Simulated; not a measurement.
# BSi62: results and run times by method

The system is a supercell of composition BSi62 with a charge of −1 per cell. A run at the HSE06 level (63 atoms, 1×1×1 shifted k mesh) finished in 55 s, on one NVIDIA H100 GPU and 2 threads of an AMD EPYC 7R13 (Zen 3). Every run below took under a minute.

Cell: 63 atoms, edges of 10.866 Å, angles of 90°, 20.36 Å³ per atom. Single points with forces, populations and analysis of states, computed with an electronic-structure code. Settings: a 1×1×1 shifted k mesh; no spin polarisation; symmetry off. Each one ran with one NVIDIA H100 GPU and 2 threads of an AMD EPYC 7R13 (Zen 3).

| Method | Basis | Gap (eV) | Largest force (eV/Å) | Wall time |
| --- | --- | --- | --- | --- |
| LDA | PAW, 420 eV | 0.17 | 0.115 | 8.3 s |
| PBE | PAW, 420 eV | 0.18 | 0.037 | 13 s |
| r²SCAN | PAW, 500 eV | 0.23 | 0.177 | 15 s |
| HSE06 | PAW, 420 eV | 0.47 | 0.297 | 55 s |
| PBE0 | PAW, 420 eV | 1.11 | 0.336 | 51 s |

No ratio to PBE is drawn for r²SCAN, HSE06 or PBE0, because of different settings or a GPU on a shared host. From PBE to HSE06 the gap goes from 0.18 to 0.47 eV.

The HSE06 run was launched with `dft run in.yaml --threads 2 --pin off --max-ram 30400MiB --runs-dir r --events-out ev --progress --plain --backend cuda --devices 0, --max-vram 18GiB`.

Each time is the wall time of a single run on a host shared with other jobs, which makes it rough. Other jobs may have used the GPU too. The program was a development build of December 2026, and later builds may differ in speed. Gaps lie between the cell's highest filled and lowest empty level on the k mesh. The results hold for the settings shown, and need not be converged.
